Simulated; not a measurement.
BSiNH6SO: results and run times by method

BSiNH6SO (SMILES NB(S)O[SiH3]) has 11 atoms, and is taken here as neutral and with spin multiplicity 1. A run at the CCSD(T)/cc-pV(Q+d)Z level (473 basis functions) took 19 s, on one NVIDIA H100 GPU and 2 threads of an AMD EPYC 7R13 (Zen 3).

Neighbour distances include: Si–O 1.64 Å, B–S 1.84 Å, B–O 1.37 Å, B–N 1.40 Å. Single points, computed with an electronic-structure code.

Method      Basis                        Energy (hartree)  Correlation energy (hartree)  HOMO–LUMO gap (eV)  Dipole (D)  Wall time  Hardware                                            Notes
BLYP-D4     def2-TZVPP (261 functions)   −846.33524        –                             5.04                –           2.8 s      2 threads, AMD EPYC 7R13 (Zen 3)
revPBE-D4   def2-TZVPP (261 functions)   −846.20518        –                             5.16                –           2.8 s      2 threads, AMD EPYC 7R13 (Zen 3)
B97M-V      def2-TZVPP (261 functions)   −846.17704        –                             5.65                –           11 s       2 threads, AMD EPYC 7R13 (Zen 3)
r²SCAN-D4   def2-TZVPP (261 functions)   −846.23542        –                             5.82                2.14        7.0 s      2 threads, AMD EPYC 7R13 (Zen 3)                    also forces
HSE06-D4    def2-TZVPP (261 functions)   −845.91133        –                             6.46                –           4.8 s      2 threads, AMD EPYC 7R13 (Zen 3)
PBE0-D4     def2-TZVPP (261 functions)   −845.93412        –                             7.24                –           4.8 s      2 threads, AMD EPYC 7R13 (Zen 3)
r²SCAN0-D4  def2-TZVPP (261 functions)   −846.21008        –                             7.70                –           7.5 s      2 threads, AMD EPYC 7R13 (Zen 3)
B2PLYP      def2-TZVPP (261 functions)   −846.00752        –                             –                   –           8.0 s      2 threads, AMD EPYC 7R13 (Zen 3)                    13 frozen orbitals
MP2         def2-QZVPP (491 functions)   −845.16069        −0.91143                      –                   –           2.4 s      1 × NVIDIA H100 + 2 threads, AMD EPYC 7R13 (Zen 3)  13 frozen orbitals
RPA@PBE     def2-TZVPP (261 functions)   −845.56863        −1.41104                      –                   –           7.0 s      2 threads, AMD EPYC 7R13 (Zen 3)                    13 frozen orbitals
CCSD(T)     def2-TZVPP (261 functions)   −845.15017        −0.92928                      –                   –           3.0 s      1 × NVIDIA H100 + 2 threads, AMD EPYC 7R13 (Zen 3)  13 frozen orbitals
CCSD(T)     cc-pV(Q+d)Z (473 functions)  −845.23765        −0.99118                      –                   –           19 s       1 × NVIDIA H100 + 2 threads, AMD EPYC 7R13 (Zen 3)  13 frozen orbitals

With matching settings and hardware, B97M-V/def2-TZVPP took about 3.9 times as long as BLYP-D4/def2-TZVPP, PBE0-D4/def2-TZVPP about 1.7 times and B2PLYP/def2-TZVPP about 2.9 times. No ratio to BLYP-D4/def2-TZVPP is drawn for some of the others, because of different hardware or settings or possibly different loads on the hosts.

The CCSD(T)/cc-pV(Q+d)Z run was launched with:
    dft run in.yaml --threads 2 --pin off --events-out ev --progress --plain --max-ram 31744MiB --backend cuda --devices 0, --max-vram 18GiB

Each time is the wall time of a single run on a host shared with other jobs, which makes it rough. Other jobs may have used the GPU too. The program was a development build of December 2026, and later builds may differ in speed. Unless noted, its times include a search for a lower state from other starts. The results hold for the settings shown, and need not be converged.
